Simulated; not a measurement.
Timings for C4H15AlO7Si: PBE, CCSD(T) and more

C4H15AlO7Si has 28 atoms, and is taken here as neutral and with spin multiplicity 1. A run at the CCSD(T)/def2-SVP level (244 basis functions) needed 9.0 s, on one NVIDIA H100 GPU and 4 threads of an AMD EPYC 7R13 (Zen 3). Every run below took under ten seconds.

Neighbour distances include: Si–O 1.62 to 1.71 Å, Al–O 1.73 to 1.93 Å, C–O 1.41 to 1.44 Å, O–H 0.96 Å. Single points, computed with an electronic-structure code. Each one ran with one NVIDIA H100 GPU and 4 threads of an AMD EPYC 7R13 (Zen 3).

Method     Basis                     Energy (hartree)  Dipole (D)  Wall time  Notes
LDA        def2-TZVPP                −1213.17133       2.61        3.9 s      also forces
PBE-D4     def2-TZVPP                −1219.58225       2.67        4.0 s      also forces
B97M-V     def2-TZVPP                −1220.34614       2.68        5.5 s      also forces
r²SCAN-D4  def2-TZVPP                −1220.24310       2.71        4.0 s      also forces
B3LYP-D4   def2-TZVPP                −1220.73465       2.71        4.0 s      also forces
PBE0-D4    def2-TZVPP                −1219.65831       2.72        3.8 s      also forces
ωB97M-V    def2-TZVPP                −1220.37209       2.72        5.8 s      also forces
PBE-QIDH   def2-TZVPP                −1219.38774       –           5.0 s
MP2        def2-TZVPP                −1218.37028       –           3.9 s
CCSD(T)    def2-SVP (244 functions)  −1216.93231       –           9.0 s

No ratio to PBE-D4/def2-TZVPP is drawn for the higher levels, because of different settings or a GPU on a shared host.

Times are wall-clock times, each measured once on a host shared with other jobs, which makes it rough. Other jobs may have used the GPU too. The times of the program are those of a development build of December 2026. Unless noted, its times include a search for a lower state from other starts. Results belong to these settings; their convergence is not shown here.
